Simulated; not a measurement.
# MgSiAs2: results and run times by method

The system is a crystal of composition MgSiAs2. A relaxation of cell and atoms at the r²SCAN level (8 atoms, 8×8×8 k mesh) took 3.0 min, on 1 thread of an Intel Xeon Platinum 8488C (Sapphire Rapids). Every run below took under five minutes.

Starting cell: 8 atoms, space group I-42d, edges of 6.790 Å, angles of 128.4°, 128.4° and 76°, 23.38 Å³ per atom. Relaxations of cell and atoms, computed with an electronic-structure code. Settings: an 8×8×8 k mesh; no spin polarisation.
- PBE (plane waves to 420 eV with PAW): 4.0 min on 1 thread of an Arm Neoverse V1; relaxed volume 24.03 Å³/atom, gap 1.25 eV
- r²SCAN (plane waves to 500 eV with PAW): 3.0 min on 1 thread of an Intel Xeon Platinum 8488C (Sapphire Rapids); relaxed volume 23.40 Å³/atom, gap 1.53 eV

No cost ratio is given, since the runs differ in hardware and settings.

The r²SCAN run was launched with `dft run input.yaml --threads 1 --pin off --max-ram 2560MiB --backend cpu --events-out ev --progress --plain --runs-dir out`.

Each time is the wall time of a single run on a host shared with other jobs, which makes it rough. The times of the program are those of a development build of December 2026. Gaps are read on the k mesh, which can miss the band edges. The results hold for the settings shown, and need not be converged.
